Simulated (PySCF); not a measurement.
# C3H10FPSi at 2 levels of theory: results, times and hardware

C3H10FPSi (SMILES FCCC[SiH2]P) has 16 atoms, and is taken here as neutral and with spin multiplicity 1. An NMR calculation at the PBE0/pcSseg-1 level (166 basis functions) took 9.9 s in PySCF, on 1 thread of an AMD EPYC 9R45 (Zen 5).

Neighbour distances include: Si–P 2.24 Å, Si–C 1.91 Å, C–F 1.38 Å, C–C 1.52 to 1.53 Å. NMR calculations, computed with PySCF 2.14.0 (with in-house routines). Settings: density fitting.

| Method | Basis | Mean C shielding (ppm) | Mean H shielding (ppm) | HOMO–LUMO gap (eV) | Wall time | Hardware | Notes |
| --- | --- | --- | --- | --- | --- | --- | --- |
| PBE | 6-31++G** (176 functions) | 149.9 | 28.99 | 5.61 | 53 s | 1 thread, Arm Neoverse V1 | also field gradients |
| PBE0 | pcSseg-1 (166 functions) | 143.2 | 29.15 | 7.93 | 9.9 s | 1 thread, AMD EPYC 9R45 (Zen 5) |  |

No cost ratio is given, since the runs differ in hardware and settings.

Each time is the wall time of a single run on a host shared with other jobs, which makes it rough. The results hold for the settings shown, and need not be converged.
